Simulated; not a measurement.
How long does CCSD(T) take for C5H4ClNS2?

C5H4ClNS2 (SMILES CC(=S)c1sncc1Cl) has 13 atoms, and is taken here as neutral and with spin multiplicity 1. A run at the CCSD(T)/def2-SVP level (158 basis functions) finished in 57 s, on 4 threads of an Arm Neoverse V1. Every run below took under a minute.

Neighbour distances include: C–Cl 1.72 Å, N–S 1.66 Å, C–S 1.65 to 1.74 Å, C–N 1.32 Å. Single points, run with an electronic-structure code. Hardware for each run: 4 threads of an Arm Neoverse V1.

Method   Basis                       Energy (hartree)  Correlation energy (hartree)  Wall time  Notes
MP2      def2-TZVPP (368 functions)  −1502.28836       −1.54014                      22 s       21 frozen orbitals
CCSD(T)  def2-SVP (158 functions)    −1501.36350       −1.33212                      57 s       21 frozen orbitals

No ratio is drawn from the two times, since the runs differ in settings.

Another geometry was used too. Neighbour distances include: C–Cl 1.71 Å, N–S 1.62 Å, C–S 1.64 to 1.74 Å, C–N 1.31 Å. Single point, run with an electronic-structure code. Settings: def2-SVP (158 functions); no search from other starts. r²SCAN-D4 took 2.9 s on 4 threads of an Arm Neoverse V1. Result: energy −1503.45255 hartree.

The CCSD(T)/def2-SVP run was launched with:
    dft run input.yaml --threads 4 --pin off --max-ram 7830MiB --events-out events.jsonl --progress --plain --runs-dir runs

Each time is the wall time of a single run on a shared host, where other jobs can slow it. The times of the program are those of a development build of December 2026. Unless noted, its times include a search for a lower state from other starts. Results belong to these settings; their convergence is not shown here.
